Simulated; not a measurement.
# The cost of calculations on GaSi2HClF

GaSi2HClF has 6 atoms, and is taken here as neutral and with spin multiplicity 1. A run at the CCSD(T)/def2-SVP level (105 basis functions) needed 6.9 s, on 2 threads of an Intel Xeon 6975P-C (Granite Rapids).

Neighbour distances include: Ga–Cl 2.15 Å, Ga–Si 2.32 Å, Si–Si 2.21 Å, Si–F 1.65 Å. Single points, computed with an electronic-structure code. Each run used 2 threads of an Intel Xeon 6975P-C (Granite Rapids).

| Method | Basis | Energy (hartree) | Correlation energy (hartree) | HOMO–LUMO gap (eV) | Dipole (D) | Wall time | Notes |
| --- | --- | --- | --- | --- | --- | --- | --- |
| PBE0 | def2-TZVPD (235 functions) | −3063.89798 | – | 4.05 | 0.94 | 9.3 s | also forces |
| MP2 | def2-TZVPP (219 functions) | −3061.64627 | −0.87760 | – | – | 6.9 s | 25 frozen orbitals |
| CCSD(T) | def2-SVP (105 functions) | −3060.77797 | −0.75206 | – | – | 6.9 s | 25 frozen orbitals |

No ratio to PBE0/def2-TZVPD is drawn for MP2/def2-TZVPP or CCSD(T)/def2-SVP, since the runs differ in settings.

Another geometry was used too. Neighbour distances include: Ga–Cl 2.28 Å, Ga–Si 2.70 Å, Si–Si 2.21 Å, Si–F 1.65 Å. Single point, computed with an electronic-structure code. Settings: def2-SVP (105 functions); no search from other starts. r²SCAN-D4 took 1.4 s on 2 threads of an Intel Xeon 6975P-C (Granite Rapids). Result: energy −3063.71902 hartree, HOMO–LUMO gap 1.32 eV.

The CCSD(T)/def2-SVP run was launched with `dft run input.yaml --threads 2 --pin off --max-ram 4350MiB --events-out events.jsonl --progress --plain --runs-dir runs`.

Times are wall-clock times, each measured once on a host shared with other jobs, which makes it rough. The times of the program are those of a development build of December 2026. Unless noted, its times include a search for a lower state from other starts. Results belong to these settings; their convergence is not shown here.
